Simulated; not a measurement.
# Timings for SiH2TeF2: HF and r²SCAN

SiH2TeF2 (SMILES F[SiH][TeH+]F) has 6 atoms, and is taken here with a charge of +1 and with spin multiplicity 2. A run at the r²SCAN-D4/def2-SVP level (82 basis functions) took 9.3 s, on 1 thread of an AMD EPYC (Zen 3). Every run below took under ten seconds.

Neighbour distances include: Si–Te 2.67 Å, Te–F 1.94 Å, Si–F 1.60 Å, Te–H 1.63 Å. Single points, run with an electronic-structure code. Settings: unrestricted. Each run used 1 thread of an AMD EPYC (Zen 3).

| Method | Basis | Energy (hartree) | Wall time | Notes |
| --- | --- | --- | --- | --- |
| r²SCAN-D4 | def2-SVP (82 functions) | −757.82870 | 9.3 s | no search from other starts; core potential |
| HF | STO-3G (48 functions) | −7029.71491 | 6.9 s |  |

No cost ratio is given, since the runs differ in settings.

The r²SCAN-D4/def2-SVP run was launched with `dft run input.yaml --threads 1 --pin off --max-ram 2610MiB --events-out events.jsonl --progress --plain --runs-dir runs`.

Times are wall-clock times, each measured once on a host shared with other jobs, which makes it rough. The program was a development build of December 2026, and later builds may differ in speed. Unless noted, its times include a search for a lower state from other starts. The results hold for the settings shown, and need not be converged.
